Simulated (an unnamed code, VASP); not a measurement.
# Timings for Na3HTe: PBE, HSE06 and more

The system is a crystal of composition Na3HTe. A run at the HSE06 level (5 atoms, 4×4×4 k mesh) finished in 11 min in VASP, with 1 MPI rank on an Intel Xeon.

Cell: 5 atoms, space group Pm-3m, edges of 4.760 Å, angles of 90°, 21.57 Å³ per atom. Single points, computed with VASP 6.6.1. Settings: no spin polarisation.
- PBE (plane waves to 520 eV with PAW (H, Na_pv, Te); 6×6×6 mesh): 59 s with 1 MPI rank on an Intel Xeon Platinum 8259CL (Cascade Lake); gap 2.63 eV, pressure 0.0 GPa
- r²SCAN (plane waves to 520 eV with PAW (H, Na_pv, Te); 6×6×6 mesh): 5.0 min with 1 MPI rank on an Intel Xeon Platinum 8259CL (Cascade Lake); gap 3.33 eV, pressure −0.8 GPa
- HSE06 (plane waves to 400 eV with PAW (H, Na_pv, Te); 4×4×4 mesh): 11 min with 1 MPI rank on an Intel Xeon; gap 3.41 eV, pressure −0.8 GPa

At the same numerical settings on the same kind of machine, r²SCAN took about 5.1 times as long as PBE. No ratio to PBE is drawn for HSE06, since the runs differ in hardware and settings. The gap is 0.70 eV wider with r²SCAN than with PBE. The times of r²SCAN and HSE06 include a first step with PBE, which took 46 s and 7.9 s.

Starting cell: 5 atoms, space group Pm-3m, edges of 4.761 Å, angles of 90°, 21.58 Å³ per atom. Relaxations of cell and atoms, run with the unnamed code. Settings: a 6×6×6 k mesh; no spin polarisation. Each run used 2 threads of an AMD EPYC 7R43 (Zen 3).
- PBE-D3(BJ) (plane waves to 420 eV with PAW): relaxed volume 20.01 Å³/atom, gap 2.87 eV
- r²SCAN (plane waves to 500 eV with PAW): relaxed volume 21.03 Å³/atom, gap 3.39 eV

Each step of the HSE06 run was launched with `mpirun -np 1 vasp_std > vasp.out`.

Times are wall-clock times, each measured once on a host shared with other jobs, which makes it rough. Gaps are read on the k mesh, which can miss the band edges. The results hold for the settings shown, and need not be converged.
